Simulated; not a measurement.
C4H6BrF: results and run times by method

C4H6BrF (SMILES FC1CCC1Br) has 12 atoms, and is taken here as neutral and with spin multiplicity 1. A run at the CCSD(T)/def2-SVP level (132 basis functions) took 67 s, on 2 threads of an Intel Xeon at 2.5 GHz (Skylake/Cascade Lake). Every run below took under five minutes.

Neighbour distances: C–Br 1.96 Å, C–F 1.36 Å, C–C 1.54 to 1.55 Å, C–H 1.10 to 1.11 Å. Single points, run with an electronic-structure code. Hardware for each run: 2 threads of an Intel Xeon at 2.5 GHz (Skylake/Cascade Lake).

Method   Basis                       Energy (hartree)  Correlation energy (hartree)  Wall time  Notes
MP2      def2-TZVPP (287 functions)  −2828.08249       −1.19629                      31 s       14 frozen orbitals
CCSD(T)  def2-SVP (132 functions)    −2827.31427       −1.03916                      67 s       14 frozen orbitals

No ratio is drawn from the two times, since the runs differ in settings.

Another geometry was used too. Neighbour distances: C–Br 1.95 Å, C–F 1.37 Å, C–C 1.53 to 1.54 Å, C–H 1.09 Å. Single point, run with an electronic-structure code. Settings: def2-SVP (132 functions); no search from other starts. r²SCAN-D4 took 6.3 s on 2 threads of an Intel Xeon at 2.5 GHz (Skylake/Cascade Lake). Result: energy −2829.35399 hartree, HOMO–LUMO gap 5.87 eV.

The CCSD(T)/def2-SVP run was launched with:
    dft run input.yaml --threads 2 --pin off --max-ram 5220MiB --events-out events.jsonl --progress --plain --runs-dir runs

Times are wall-clock times, each measured once on a shared host, where other jobs can slow it. The times of the program are those of a development build of December 2026. Unless noted, its times include a search for a lower state from other starts. The results hold for the settings shown, and need not be converged.
